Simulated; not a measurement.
# C3H6KNa: results and run times by method

C3H6KNa has 11 atoms, and is taken here as neutral and with spin multiplicity 1. A run at the r²SCAN-D4/def2-SVP level (111 basis functions) took 3.0 s, on 2 threads of an Arm Neoverse V1.

Neighbour distances include: K–Na 3.13 Å, K–C 2.60 to 3.07 Å, Na–C 2.41 to 2.96 Å, C–C 1.21 Å. Single points, run with an electronic-structure code. Each one ran with 2 threads of an Arm Neoverse V1.

| Method | Basis | Energy (hartree) | Wall time | Notes |
| --- | --- | --- | --- | --- |
| r²SCAN-D4 | def2-SVP (111 functions) | −879.69557 | 3.0 s | no search from other starts |
| HF | STO-3G (43 functions) | −868.50480 | 0.22 s |  |

No ratio is drawn from the two times, since the runs differ in settings.

The r²SCAN-D4/def2-SVP run was launched with `dft run input.yaml --threads 2 --pin off --max-ram 4350MiB --events-out events.jsonl --progress --plain --runs-dir runs`.

Each time is the wall time of a single run on a host shared with other jobs, which makes it rough. The program was a development build of December 2026, and later builds may differ in speed. Unless noted, its times include a search for a lower state from other starts. The results hold for the settings shown, and need not be converged.
